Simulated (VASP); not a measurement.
# The cost of calculations on Li12B4N7

The system is a supercell of composition Li12B4N7 with a charge of +3 per cell. A run at the r²SCAN level (23 atoms, 3×3×3 k mesh) took 24 min in VASP, with 1 MPI rank on an Intel Xeon.

Cell: 23 atoms, edges of 7.016, 7.016 and 6.567 Å, angles of 62.1°, 62.1° and 55.8°, 9.86 Å³ per atom. Single points with forces and stress, computed with VASP 6.6.1. Settings: a 3×3×3 k mesh; no spin polarisation.

| Method | Basis | Gap (eV) | Largest force (eV/Å) | Wall time | Hardware | Notes |
| --- | --- | --- | --- | --- | --- | --- |
| PBE | PAW (B, Li_sv, N), 520 eV | none | 0.035 | 10 min | 1 MPI rank, Intel Xeon Platinum 8375C (Ice Lake) |  |
| r²SCAN | PAW (B, Li_sv, N), 720 eV | none | 0.452 | 24 min | 1 MPI rank, Intel Xeon | also field gradients |

No ratio is drawn from the two times, since the runs differ in hardware and settings. The time of r²SCAN includes a first step with PBE, which took 5.2 min.

Each step of the r²SCAN run was launched with `mpirun -np 1 vasp_std > vasp.out`.

Times are wall-clock times, each measured once on a shared host, where other jobs can slow it. Results belong to these settings; their convergence is not shown here.
